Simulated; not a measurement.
# What PBE and HSE06 cost for Mo32CS63

The system is a supercell of composition Mo32CS63 with a charge of −1 per cell. A run at the HSE06 level (96 atoms, 1×1×1 shifted k mesh) took 2.2 min, on one NVIDIA H100 GPU and 4 threads of an AMD EPYC 7R13 (Zen 3), building on an earlier run. Every run below took under five minutes.

Cell: 96 atoms, edges of 12.489, 12.489 and 12.083 Å, angles of 90°, 90° and 120°, 17.00 Å³ per atom. Single points with forces, computed with an electronic-structure code. Settings: spin-polarised; total moment held. Hardware for each run: one NVIDIA H100 GPU and 4 threads of an AMD EPYC 7R13 (Zen 3).

| Method | Basis | k mesh | Gap (eV) | Largest force (eV/Å) | Net moment (μB) | Wall time | Notes |
| --- | --- | --- | --- | --- | --- | --- | --- |
| PBE | PAW (an earlier set), 420 eV | 2×2×2 shifted | 0.40 | 0.069 | 1.00 | 37 s | started from an earlier run; also populations, field gradients and analysis of states |
| r²SCAN | PAW (an earlier set), 500 eV | 1×1×1 shifted | 0.74 | 0.266 | 1.00 | 6.8 s |  |
| HSE06 | PAW (an earlier set), 420 eV | 1×1×1 shifted | – | 0.676 | – | 2.2 min | started from an earlier run; also populations, field gradients and analysis of states |

No ratio to PBE is drawn for r²SCAN or HSE06, since the runs differ in settings. At one k point in this cell, the results of HSE06 may be off.

Each time is the wall time of a single run on a host shared with other jobs, which makes it rough. Other jobs may have used the GPU too. The program was a development build of December 2026, and later builds may differ in speed. With spin, its times can include a search for a lower state. Gaps lie between the cell's highest filled and lowest empty level on the k mesh. The results hold for the settings shown, and need not be converged.
